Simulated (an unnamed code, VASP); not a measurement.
# How long does HSE06 take for Sr32HO32?

The system is a supercell of composition Sr32HO32 with a charge of +1 per cell. A run at the HSE06 level (65 atoms, 1×1×1 shifted k mesh) finished in 15 s in the unnamed code, on one NVIDIA GB200 GPU and 8 threads of an Arm Neoverse V2.

Cell: 65 atoms, edges of 10.245 Å, angles of 90°, 16.55 Å³ per atom. Single point with forces, populations and analysis of states, run with the unnamed code. Settings: plane waves to 420 eV with PAW; a 1×1×1 shifted k mesh; no spin polarisation; symmetry off. HSE06 took 15 s on one NVIDIA GB200 GPU and 8 threads of an Arm Neoverse V2. Result: gap 5.38 eV, largest force 0.876 eV/Å.

The forces show that the atoms are well away from equilibrium.

The cell is the same as above. Single point with forces and stress, run with VASP 6.6.1. Settings: plane waves to 520 eV with PAW (H, O, Sr_sv); a 1×1×1 shifted k mesh; no spin polarisation; symmetry off; PBEsol. Result: largest force 0.174 eV/Å.

The HSE06 run was launched with `dft run in.yaml --threads 8 --pin off --max-ram 118750MiB --runs-dir r --events-out ev --progress --plain --backend cuda --devices 0, --max-vram 170GiB`.

Each time is the wall time of a single run on a host shared with other jobs, which makes it rough. Other jobs may have used the GPU too. The times of the unnamed code are those of a development build of December 2026. Gaps lie between the cell's highest filled and lowest empty level on the k mesh. The results hold for the settings shown, and need not be converged.
